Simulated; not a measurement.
# Timings for AlPH3: PBE, CCSDT(Q) and more

AlPH3 has 5 atoms, and is taken here as neutral and with spin multiplicity 4, which need not be its ground state. A run at the CCSDT(Q)/cc-pVDZ level (51 basis functions) needed 63 s, on 1 thread of an Arm Neoverse V1. Every run below took under five minutes.

Neighbour distances: Al–P 2.34 Å, P–H 1.42 Å, Al–H 1.61 Å. Single points, run with an electronic-structure code.

| Method | Basis | Energy (hartree) | Correlation energy (hartree) | Wall time | Hardware | Notes |
| --- | --- | --- | --- | --- | --- | --- |
| LDA | cc-pVDZ (51 functions) | −583.04182 | – | 1.1 s | 1 thread, Arm Neoverse V1 | unrestricted |
| PBE | cc-pVDZ (51 functions) | −585.09976 | – | 1.9 s | 1 thread, Arm Neoverse V1 | unrestricted |
| r²SCAN | cc-pVDZ (51 functions) | −585.34923 | – | 4.0 s | 1 thread, Arm Neoverse V1 | unrestricted |
| HF | cc-pVDZ (51 functions) | −584.25050 | – | 0.72 s | 1 thread, Arm Neoverse V1 | unrestricted |
| B3LYP | cc-pVDZ (51 functions) | −585.43730 | – | 2.1 s | 1 thread, Arm Neoverse V1 | unrestricted |
| PBE0 | cc-pVDZ (51 functions) | −585.15518 | – | 2.3 s | 1 thread, Arm Neoverse V1 | unrestricted |
| ωB97M-V | cc-pVDZ (51 functions) | −585.33249 | – | 12 s | 1 thread, Arm Neoverse V1 | unrestricted |
| B2PLYP | cc-pVDZ (51 functions) | −585.13251 | – | 2.9 s | 1 thread, Arm Neoverse V1 | 10 frozen orbitals; unrestricted |
| RPA@PBE | cc-pVDZ (51 functions) | −584.56951 | −0.34879 | 3.3 s | 1 thread, Arm Neoverse V1 | 10 frozen orbitals; unrestricted |
| CCSD(T) | cc-pVDZ (51 functions) | −584.45001 | −0.19951 | 2.5 s | 1 thread, Arm Neoverse V1 | 10 frozen orbitals; unrestricted |
| CCSD(T) | cc-pVTZ (110 functions) | −584.52059 | −0.24294 | 15 s | 1 × NVIDIA H100 + 2 threads, AMD EPYC 7R13 (Zen 3) | 10 frozen orbitals; unrestricted; also forces |
| CCSDT | 6-31G (32 functions) | −584.26218 | −0.11109 | 61 s | 1 thread, Arm Neoverse V1 | no frozen orbitals; restricted open-shell |
| CCSDT(Q) | cc-pVDZ (51 functions) | −584.45191 | −0.20141 | 63 s | 1 thread, Arm Neoverse V1 | 10 frozen orbitals; unrestricted |

No ratio to PBE/cc-pVDZ is drawn for the higher levels, because of different hardware or settings or searches for a lower state. CCSDT(Q)/cc-pVDZ lies 1.90 millihartree below CCSD(T)/cc-pVDZ.

The CCSDT(Q)/cc-pVDZ run was launched with `dft run in.yaml --threads 1 --pin off --events-out ev --progress --plain --max-ram 2393MiB`.

Each time is the wall time of a single run on a shared host, where other jobs can slow it. Other jobs may have used the GPU too. The program was a development build of December 2026, and later builds may differ in speed. Unless noted, its times include a search for a lower state from other starts. The results hold for the settings shown, and need not be converged.
